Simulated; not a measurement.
# Timings for C8H6Si: r²SCAN, CCSD(T) and more

C8H6Si (SMILES C#CC1=C(C#C)[SiH2]C=C1) has 15 atoms, and is taken here as neutral and with spin multiplicity 1. A run at the CCSD(T)/def2-SVP level (160 basis functions) needed 2.1 min, on 2 threads of an Intel Xeon at 2.5 GHz (Skylake/Cascade Lake). Every run below took under five minutes.

Neighbour distances: Si–C 1.87 to 1.89 Å, C–C 1.22 to 1.48 Å, Si–H 1.49 Å, C–H 1.07 to 1.10 Å. Single points, run with an electronic-structure code. Each run used 2 threads of an Intel Xeon at 2.5 GHz (Skylake/Cascade Lake).

| Method | Basis | Energy (hartree) | Correlation energy (hartree) | Wall time | Notes |
| --- | --- | --- | --- | --- | --- |
| MP2 | def2-TZVPP (374 functions) | −596.66499 | −1.33997 | 68 s | 13 frozen orbitals |
| CCSD(T) | def2-SVP (160 functions) | −596.10159 | −1.21693 | 2.1 min | 13 frozen orbitals |

No ratio is drawn from the two times, since the runs differ in settings.

Another geometry was used too. Neighbour distances: Si–C 1.88 to 1.90 Å, C–C 1.20 to 1.46 Å, Si–H 1.46 Å, C–H 1.05 to 1.08 Å. Single point, run with an electronic-structure code. Settings: def2-SVP (160 functions); no search from other starts. r²SCAN-D4 took 6.0 s on 2 threads of an Intel Xeon at 2.5 GHz (Skylake/Cascade Lake). Result: energy −597.25075 hartree, HOMO–LUMO gap 2.55 eV.

The CCSD(T)/def2-SVP run was launched with `dft run input.yaml --threads 2 --pin off --max-ram 5220MiB --events-out events.jsonl --progress --plain --runs-dir runs`.

Each time is the wall time of a single run on a host shared with other jobs, which makes it rough. The times of the program are those of a development build of December 2026. Unless noted, its times include a search for a lower state from other starts. Results belong to these settings; their convergence is not shown here.
